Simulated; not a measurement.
# How long does MP2 take for In2As?

In2As has 3 atoms, and is taken here with a charge of +1 and with spin multiplicity 1. A run at the MP2/def2-TZVP level (148 basis functions) took 4.5 s, on 4 threads of an Intel Xeon 6975P-C (Granite Rapids), building on an earlier run. Every run below took under ten seconds.

Neighbour distances: In–As 2.50 to 2.51 Å. Single points, computed with an electronic-structure code. Settings: def2-TZVP (148 functions); no search from other starts; core potential; started from an earlier run. Each run used 4 threads of an Intel Xeon 6975P-C (Granite Rapids).

| Method | Energy (hartree) | Correlation energy (hartree) | HOMO–LUMO gap (eV) | Wall time | Notes |
| --- | --- | --- | --- | --- | --- |
| PBE-D4 | −2615.60066 | – | – | 0.70 s |  |
| B97M-V | −2615.50165 | – | – | 2.6 s |  |
| r²SCAN-D4 | −2616.04066 | – | – | 1.6 s | also forces |
| CAM-B3LYP-D4 | −2615.98005 | – | 2.94 | 2.8 s |  |
| PBE0-D4 | −2615.64486 | – | 1.07 | 2.4 s |  |
| ωB97X-V | −2615.63451 | – | 4.58 | 6.0 s |  |
| MP2 | −2613.18206 | −0.78453 | – | 4.5 s | 17 frozen orbitals |

No ratio to PBE-D4 is drawn for the higher levels, because of different settings or a start from an earlier run.

The MP2 run was launched with `dft run in.yaml --threads 4 --pin off --events-out ev --progress --plain --max-ram 3916MiB`.

Times are wall-clock times, each measured once on a shared host, where other jobs can slow it. The times of the program are those of a development build of December 2026. Results belong to these settings; their convergence is not shown here.
